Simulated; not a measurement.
# What PBEsol and HSE06 cost for NiIn32As32

The system is a supercell of composition NiIn32As32. A run at the HSE06 level (65 atoms, 1×1×1 shifted k mesh) took 1.9 min, on one NVIDIA H100 GPU and 4 threads of an AMD EPYC 7R13 (Zen 3). Every run below took under five minutes.

Cell: 65 atoms, edges of 12.175 Å, angles of 90°, 27.76 Å³ per atom. Single point with forces, populations and analysis of states, run with an electronic-structure code. Settings: plane waves to 420 eV with PAW; a 1×1×1 shifted k mesh; no spin polarisation; symmetry off. HSE06 took 1.9 min on one NVIDIA H100 GPU and 4 threads of an AMD EPYC 7R13 (Zen 3). Result: largest force 0.206 eV/Å.

At one k point in this cell, the results of HSE06 may be off.

Starting cell: 65 atoms, edges of 12.175 Å, angles of 90°, 27.76 Å³ per atom. Its atoms' positions may differ from those above. Relaxation of the atoms, run with an electronic-structure code. Further output: populations. Settings: plane waves to 420 eV with PAW; a 1×1×1 shifted k mesh; no spin polarisation; symmetry off. PBEsol took 27 s on one NVIDIA H100 GPU and 4 threads of an AMD EPYC 7R13 (Zen 3). Result: gap 0.65 eV.

The HSE06 run was launched with `dft run in.yaml --threads 4 --pin off --max-ram 61750MiB --runs-dir r --events-out ev --progress --plain --backend cuda --devices 0, --max-vram 37GiB`.

Times are wall-clock times, each measured once on a host shared with other jobs, which makes it rough. Other jobs may have used the GPU too. The program was a development build of December 2026, and later builds may differ in speed. Gaps lie between the cell's highest filled and lowest empty level on the k mesh. Results belong to these settings; their convergence is not shown here.
